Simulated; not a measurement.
# How long does r²SCAN take for Ta2WRe?

The system is a crystal of composition Ta2WRe. A relaxation of cell and atoms at the r²SCAN level (4 atoms, 12×12×12 k mesh) took 2.4 min, on 1 thread of an Arm Neoverse N1. Every run below took under five minutes.

Starting cell: 4 atoms, space group Fm-3m, edges of 4.541 Å, angles of 60°, 16.55 Å³ per atom. Relaxations of cell and atoms, computed with an electronic-structure code. Settings: a 12×12×12 k mesh; no spin polarisation. Each one ran with 1 thread of an Arm Neoverse N1.
- PBE (plane waves to 420 eV with PAW): 73 s; relaxed volume 16.70 Å³/atom, no gap
- r²SCAN (plane waves to 500 eV with PAW): 2.4 min; relaxed volume 16.47 Å³/atom, no gap

No cost ratio is given, since the runs differ in settings.

The r²SCAN run was launched with `dft run input.yaml --threads 1 --pin off --max-ram 2560MiB --backend cpu --events-out ev --progress --plain --runs-dir out`.

Times are wall-clock times, each measured once on a shared host, where other jobs can slow it. The times of the program are those of a development build of December 2026. Results belong to these settings; their convergence is not shown here.
